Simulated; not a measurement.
# CH5ClO2Si2 at 2 levels of theory: results, times and hardware

CH5ClO2Si2 has 11 atoms, and is taken here with a charge of −1 and with spin multiplicity 2. A run at the r²SCANh/x2c-TZVPPall level (289 basis functions) took 25 s, on 4 threads of an Arm Neoverse V2.

Neighbour distances include: Si–Cl 2.06 Å, Si–Si 2.34 Å, Si–O 1.64 Å, Si–C 1.93 Å. Single point with forces, computed with an electronic-structure code. Settings: x2c-TZVPPall (289 functions); unrestricted. r²SCANh took 25 s on 4 threads of an Arm Neoverse V2. Result: energy −1233.49592 hartree.

Another geometry was used too. Neighbour distances include: Si–Cl 1.95 Å, Si–Si 2.46 Å, Si–O 1.79 Å, Si–C 1.89 Å. The geometry need not be a minimum. Single point with forces, run with an electronic-structure code. Settings: 6-31G (76 functions); unrestricted. PBE took 2.8 s on 4 threads of an Arm Neoverse V2. Result: energy −1229.86649 hartree.

The r²SCANh/x2c-TZVPPall run was launched with `dft run in.yaml --threads 4 --pin off --events-out ev --progress --plain --max-ram 10444MiB`.

Times are wall-clock times, each measured once on a shared host, where other jobs can slow it. The times of the program are those of a development build of December 2026. Unless noted, its times include a search for a lower state from other starts. The results hold for the settings shown, and need not be converged.
